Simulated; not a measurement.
The cost of calculations on CH3BrFIn

CH3BrFIn has 7 atoms, and is taken here with a charge of +1 and with spin multiplicity 2. A run at the PBE0/def2-TZVPD level (217 basis functions) finished in 41 s, on 2 threads of an Intel Xeon at 2.7 GHz. Every run below took under a minute.

Neighbour distances: In–Br 2.45 Å, In–F 1.95 Å, In–C 2.12 Å, C–H 1.09 Å. Single point, run with an electronic-structure code. Settings: STO-3G (58 functions); restricted open-shell. BCCD(T) (39 frozen orbitals) took 4.2 s on 4 threads of an AMD EPYC 9R45 (Zen 5). Result: energy −8364.72832 hartree, correlation energy −0.11659 hartree.

Another geometry was used too. Neighbour distances: In–Br 2.50 Å, In–F 1.97 Å, In–C 2.16 Å, C–H 1.10 Å. Single point, computed with an electronic-structure code. Settings: def2-TZVPD (217 functions); unrestricted; core potential. PBE0 took 41 s on 2 threads of an Intel Xeon at 2.7 GHz. Result: energy −2903.37294 hartree.

The PBE0/def2-TZVPD run was launched with:
    dft run input.yaml --threads 2 --pin off --max-ram 4350MiB --events-out events.jsonl --progress --plain --runs-dir runs

Each time is the wall time of a single run on a shared host, where other jobs can slow it. The times of the program are those of a development build of December 2026. Unless noted, its times include a search for a lower state from other starts. The results hold for the settings shown, and need not be converged.
